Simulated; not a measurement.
# What PBEsol and HSE06 cost for Sr9Zr5Ti4O27

The system is a periodic cell of composition Sr9Zr5Ti4O27. A run at the HSE06 level (135 atoms, 1×1×1 k mesh) took 91 s, on one NVIDIA GB300 GPU and 8 threads of an Arm Neoverse V2. Every run below took under five minutes.

Cell: 135 atoms, space group P1, edges of 12.042 Å, angles of 90°, 12.94 Å³ per atom. Single point with forces, populations and analysis of states, run with an electronic-structure code. Settings: plane waves to 420 eV with PAW; a 1×1×1 k mesh; no spin polarisation. HSE06 took 91 s on one NVIDIA GB300 GPU and 8 threads of an Arm Neoverse V2. Result: gap 3.98 eV, largest force 0.421 eV/Å.

Starting cell: 135 atoms, space group P1, edges of 12.075 Å, angles of 90°, 13.04 Å³ per atom. Relaxation of the atoms and part of the cell, run with an electronic-structure code. Further output: populations. Settings: plane waves to 420 eV with PAW; a 1×1×1 shifted k mesh; no spin polarisation. PBEsol took 32 s on one NVIDIA GB300 GPU and 8 threads of an Arm Neoverse V2. Result: relaxed volume 12.94 Å³/atom, gap 2.94 eV.

The HSE06 run was launched with `dft run in.yaml --threads 8 --pin off --max-ram 118750MiB --runs-dir r --events-out ev --progress --plain --backend cuda --devices 0,`.

Times are wall-clock times, each measured once on a shared host, where other jobs can slow it. Other jobs may have used the GPU too. The program was a development build of December 2026, and later builds may differ in speed. Gaps are read on the k mesh, which can miss the band edges. Results belong to these settings; their convergence is not shown here.
